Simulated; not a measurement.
# How long does RPA@PBE take for FeGe10?

FeGe10 has 11 atoms, and is taken here as neutral and with spin multiplicity 1. A run at the RPA@PBE/def2-TZVP level (525 basis functions) took 18 s, on one NVIDIA H100 GPU and 2 threads of an AMD EPYC 7R13 (Zen 3), building on an earlier run. Every run below took under five minutes.

Neighbour distances: Ge–Ge 2.42 to 2.96 Å, Fe–Ge 2.28 to 2.83 Å. Single points, computed with an electronic-structure code. Settings: no search from other starts.

| Method | Basis | Energy (hartree) | Correlation energy (hartree) | HOMO–LUMO gap (eV) | Dipole (D) | Wall time | Hardware | Notes |
| --- | --- | --- | --- | --- | --- | --- | --- | --- |
| PBE-D4 | def2-TZVP (525 functions) | −22030.82990 | – | 0.48 | 1.11 | 17 s | 1 × NVIDIA H100 + 2 threads, AMD EPYC 7R13 (Zen 3) | density fitting; started from an earlier run; also forces |
| r²SCAN-D4 | def2-TZVP (525 functions) | −22033.98470 | – | 0.63 | – | 13 s | 1 × NVIDIA H100 + 2 threads, AMD EPYC 7R13 (Zen 3) | density fitting; started from an earlier run |
| HF | STO-3G (198 functions) | −21766.25541 | – | 5.89 | – | 93 s | 2 threads, AMD EPYC 7R13 (Zen 3) |  |
| PBE0-D4 | def2-TZVP (525 functions) | −22031.22328 | – | 2.13 | – | 16 s | 1 × NVIDIA H100 + 2 threads, AMD EPYC 7R13 (Zen 3) | density fitting; started from an earlier run |
| MP2 | def2-TZVP (525 functions) | −22019.17174 | −3.25023 | – | – | 89 s | 1 × NVIDIA H100 + 2 threads, AMD EPYC 7R13 (Zen 3) | 95 frozen orbitals; started from an earlier run |
| RPA@PBE | def2-TZVP (525 functions) | −22020.16395 | −4.62955 | – | – | 18 s | 1 × NVIDIA H100 + 2 threads, AMD EPYC 7R13 (Zen 3) | 95 frozen orbitals; started from an earlier run |

No ratio to PBE-D4/def2-TZVP is drawn for the higher levels, since the runs differ in settings.

The RPA@PBE/def2-TZVP run was launched with `dft run in.yaml --threads 2 --pin off --events-out ev --progress --plain --max-ram 32768MiB --backend cuda --devices 0, --max-vram 18GiB`.

Times are wall-clock times, each measured once on a shared host, where other jobs can slow it. Other jobs may have used the GPU too. The times of the program are those of a development build of December 2026. The results hold for the settings shown, and need not be converged.
